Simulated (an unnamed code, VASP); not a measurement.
CsSrF3 at 2 levels of theory: results, times and hardware

The system is a periodic cell of composition CsSrF3. A relaxation of cell and atoms at the r²SCAN+rVV10 level (5 atoms, 6×6×6 k mesh) finished in 1.8 min in the unnamed code, on 2 threads of an Intel Xeon at 2.5 GHz (Skylake/Cascade Lake).

Starting cell: 5 atoms, edges of 4.736 Å, angles of 90°, 21.25 Å³ per atom. Relaxation of cell and atoms, computed with the unnamed code. Settings: plane waves to 500 eV with PAW; a 6×6×6 k mesh; no spin polarisation. r²SCAN+rVV10 took 1.8 min on 2 threads of an Intel Xeon at 2.5 GHz (Skylake/Cascade Lake). Result: relaxed volume 21.22 Å³/atom, gap 7.14 eV.

The cell is the same as at the start above. Single point with forces, stress and fields on a grid, run with VASP 6.6.1. Settings: plane waves to 600 eV with PAW (Cs_sv, F, Sr_sv); a 4×4×4 k mesh; no spin polarisation; PBEsol. Result: gap 6.27 eV, pressure 0.2 GPa, largest force 0.005 eV/Å.

The r²SCAN+rVV10 run was launched with:
    dft run input.yaml --threads 2 --pin off --max-ram 2211MiB --backend cpu --events-out ev --progress --plain --runs-dir out

Each time is the wall time of a single run on a host shared with other jobs, which makes it rough. The unnamed code was a development build of December 2026, and later builds may differ in speed. Gaps are read on the k mesh, which can miss the band edges. The results hold for the settings shown, and need not be converged.
